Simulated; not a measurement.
# The cost of calculations on AlH2SeCl3

AlH2SeCl3 (SMILES [Cl][Al-]([Cl])([Cl])[SeH2+]) has 7 atoms, and is taken here as neutral and with spin multiplicity 3, which need not be its ground state. A run at the PBE0/def2-TZVPD level (256 basis functions) needed 58 s, on 2 threads of an Arm Neoverse V2. Every run below took under a minute.

Neighbour distances: Al–Se 2.60 Å, Al–Cl 2.11 Å, Se–H 1.47 Å. Single point, run with an electronic-structure code. Settings: def2-TZVPD (256 functions); unrestricted. PBE0 took 58 s on 2 threads of an Arm Neoverse V2. Result: energy −4025.00790 hartree.

Another geometry was used too. Neighbour distances: Al–Se 2.92 Å, Al–Cl 2.04 to 2.05 Å, Se–H 1.45 Å. Single point, run with an electronic-structure code. Settings: def2-SVP (114 functions); unrestricted; no search from other starts. r²SCAN-D4 took 6.3 s on 2 threads of an Arm Neoverse V2. Result: energy −4024.88703 hartree.

The PBE0/def2-TZVPD run was launched with `dft run input.yaml --threads 2 --pin off --max-ram 5220MiB --events-out events.jsonl --progress --plain --runs-dir runs`.

Each time is the wall time of a single run on a host shared with other jobs, which makes it rough. The times of the program are those of a development build of December 2026. Unless noted, its times include a search for a lower state from other starts. The results hold for the settings shown, and need not be converged.
